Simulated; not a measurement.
# What PBEsol and HSE06 cost for Si95C96

The system is a supercell of composition Si95C96. A run at the HSE06 level (191 atoms, 1×1×1 shifted k mesh) needed 4.2 min, on one NVIDIA GB300 GPU and 8 threads of an Arm Neoverse V2.

Cell: 191 atoms, edges of 12.312, 15.994 and 10.076 Å, angles of 90°, 10.39 Å³ per atom. Single point with forces, populations and analysis of states, run with an electronic-structure code. Settings: plane waves to 420 eV with PAW; a 1×1×1 shifted k mesh; spin-polarised; symmetry off. HSE06 took 4.2 min on one NVIDIA GB300 GPU and 8 threads of an Arm Neoverse V2. Result: largest force 0.355 eV/Å.

At one k point in this cell, the results of HSE06 may be off.

Starting cell: 191 atoms, edges of 12.312, 15.994 and 10.076 Å, angles of 90°, 10.39 Å³ per atom. Its atoms' positions may differ from those above. Relaxation of the atoms, run with an electronic-structure code. Further output: populations. Settings: plane waves to 420 eV with PAW; a 1×1×1 shifted k mesh; spin-polarised; symmetry off. PBEsol took 32 s on one NVIDIA GB300 GPU and 8 threads of an Arm Neoverse V2. Result: gap 0.38 eV, net moment 2.00 μB.

The HSE06 run was launched with `dft run in.yaml --threads 8 --pin off --max-ram 118750MiB --runs-dir r --events-out ev --progress --plain --backend cuda --devices 0,`.

Each time is the wall time of a single run on a shared host, where other jobs can slow it. Other jobs may have used the GPU too. The program was a development build of December 2026, and later builds may differ in speed. With spin, its times can include a search for a lower state. Gaps lie between the cell's highest filled and lowest empty level on the k mesh. Some runs may not have reached the lowest state. Results belong to these settings; their convergence is not shown here.
